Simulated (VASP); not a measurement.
# Na: results and run times by method

The system is a crystal of composition Na. A run at the r²SCAN level (2 atoms, 6×6×6 k mesh) needed 72 s in VASP, with 1 MPI rank on an AMD EPYC 9R45 (Zen 5). Every run below took under five minutes.

Cell: 2 atoms, space group I4_1/amd, edges of 4.947 Å, angles of 97.4°, 97.4° and 137.8°, 37.92 Å³ per atom. Single points with forces and stress, run with VASP 6.6.1. Settings: a 6×6×6 k mesh; no spin polarisation.

| Method | Basis | Gap (eV) | Pressure (GPa) | Wall time | Hardware | Notes |
| --- | --- | --- | --- | --- | --- | --- |
| PBE | PAW (Na_pv), 520 eV | none | 0.0 | 55 s | 1 MPI rank, Intel Xeon Platinum 8488C (Sapphire Rapids) |  |
| PBEsol | PAW (Na_pv), 500 eV | none | 0.0 | 22 s | 1 MPI rank, Intel Xeon Platinum 8481C (Sapphire Rapids) |  |
| r²SCAN | PAW (Na_pv), 520 eV | none | 0.2 | 72 s | 1 MPI rank, AMD EPYC 9R45 (Zen 5) | also fields on a grid |

No ratio to PBE is drawn for r²SCAN, since the runs differ in hardware and settings. The time of r²SCAN includes a first step with PBE, which took 9.8 s.

Each step of the r²SCAN run was launched with `mpirun -np 1 vasp_std > vasp.out`.

Each time is the wall time of a single run on a host shared with other jobs, which makes it rough. Results belong to these settings; their convergence is not shown here.
